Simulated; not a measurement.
# The cost of calculations on MgHO

MgHO has 3 atoms, and is taken here with a charge of +1 and with spin multiplicity 1. A run at the CCSD(T)/def2-QZVPP level (150 basis functions) needed 7.0 s, on 1 thread of an Arm Neoverse V1.

Neighbour distances: Mg–O 1.77 Å, O–H 0.95 Å. Single points, run with an electronic-structure code. Settings: def2-QZVPP (150 functions). Hardware for each run: 1 thread of an Arm Neoverse V1.

| Method | Energy (hartree) | Correlation energy (hartree) | HOMO–LUMO gap (eV) | Wall time | Notes |
| --- | --- | --- | --- | --- | --- |
| BLYP | −275.68476 | – | – | 3.5 s |  |
| PBE | −275.48106 | – | 1.27 | 2.7 s |  |
| B97M-V | −275.61584 | – | – | 5.5 s |  |
| r²SCAN | −275.62528 | – | – | 2.9 s |  |
| HF | −274.86167 | – | – | 3.2 s | unrestricted |
| B3LYP | −275.70509 | – | – | 1.8 s |  |
| PBE0 | −275.49785 | – | 3.66 | 1.8 s |  |
| ωB97M-V | −275.65398 | – | 7.38 | 6.5 s |  |
| B2PLYP | −275.53517 | – | – | 6.0 s | 6 frozen orbitals |
| CCSD(T) | −275.16021 | −0.29852 | – | 7.0 s | 6 frozen orbitals |

At the same numerical settings on the same kind of machine, ωB97M-V took about 2.4 times as long as PBE, B2PLYP about 2.2 times and CCSD(T) about 2.6 times.

The CCSD(T) run was launched with `dft run in.yaml --threads 1 --pin off --events-out ev --progress --plain --max-ram 2393MiB`.

Times are wall-clock times, each measured once on a shared host, where other jobs can slow it. The times of the program are those of a development build of December 2026. Unless noted, its times include a search for a lower state from other starts. The results hold for the settings shown, and need not be converged.
